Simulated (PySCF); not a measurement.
# How long does PBE0 take for C5H9O2?

C5H9O2 (SMILES CC(C)OCC#[O+]) has 16 atoms, and is taken here with a charge of +1 and with spin multiplicity 1. An NMR calculation at the PBE0/pcSseg-1 level (164 basis functions) took 15 s in PySCF, on 1 thread of an Arm Neoverse V2. Every run below took under a minute.

Neighbour distances: C–O 1.12 to 1.45 Å, C–C 1.42 to 1.52 Å, C–H 1.09 to 1.10 Å. NMR calculations, run with PySCF 2.14.0 (with in-house routines). Settings: pcSseg-1 (164 functions); density fitting. Each run used 1 thread of an Arm Neoverse V2.
- PBE0: 15 s; mean C shielding 115.1 ppm, mean H shielding 28.68 ppm, HOMO–LUMO gap 5.62 eV
- X3LYP (also field gradients): 11 s; mean C shielding 109.3 ppm, mean H shielding 28.76 ppm, HOMO–LUMO gap 5.29 eV

No ratio is drawn from the two times, since the runs differ in settings.

Times are wall-clock times, each measured once on a shared host, where other jobs can slow it. Results belong to these settings; their convergence is not shown here.
